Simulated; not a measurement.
# How long does CCSDT(Q) take for CHP2?

CHP2 has 4 atoms, and is taken here with a charge of +1 and with spin multiplicity 3, which need not be its ground state. A run at the CCSDT(Q)/cc-pVDZ level (55 basis functions) finished in 2.8 min, on 1 thread of an Arm Neoverse N1. Every run below took under five minutes.

Neighbour distances: C–P 1.66 to 1.75 Å, P–H 1.43 Å. Single points, computed with an electronic-structure code. Settings: cc-pVDZ (55 functions). Each one ran with 1 thread of an Arm Neoverse N1.

| Method | Energy (hartree) | Correlation energy (hartree) | Wall time | Notes |
| --- | --- | --- | --- | --- |
| PBE | −720.61395 | – | 7.5 s | unrestricted |
| r²SCAN | −720.89672 | – | 14 s | unrestricted; also forces |
| HF | −719.53470 | – | 5.5 s | unrestricted |
| B3LYP | −721.00555 | – | 4.2 s | unrestricted |
| HSE06 | −720.64566 | – | 5.5 s | unrestricted |
| r²SCANh | −720.88741 | – | 9.0 s | unrestricted |
| B2PLYP | −720.66945 | – | 10 s | 11 frozen orbitals; unrestricted |
| MP2 | −719.82666 | −0.32270 | 7.5 s | 11 frozen orbitals; restricted open-shell |
| RPA@PBE | −720.04330 | −0.56178 | 13 s | 11 frozen orbitals; unrestricted |
| CCSD(T) | −719.89196 | −0.38801 | 41 s | 11 frozen orbitals; restricted open-shell; also forces |
| CCSDT(Q) | −719.89675 | −0.36205 | 2.8 min | 11 frozen orbitals; unrestricted |

No ratio to PBE is drawn for the higher levels, because of different settings or searches for a lower state. ⟨S²⟩ of the unrestricted determinant reaches 2.78, against 2.00 for a pure spin state. MP2 gives 83 % of the correlation energy of CCSD(T). The T1 diagnostic reaches 0.094, so coupled cluster is less dependable here than usual.

The CCSDT(Q) run was launched with `dft run in.yaml --threads 1 --pin off --events-out ev --progress --plain --max-ram 2393MiB`.

Each time is the wall time of a single run on a shared host, where other jobs can slow it. The program was a development build of December 2026, and later builds may differ in speed. Unless noted, its times include a search for a lower state from other starts. Results belong to these settings; their convergence is not shown here.
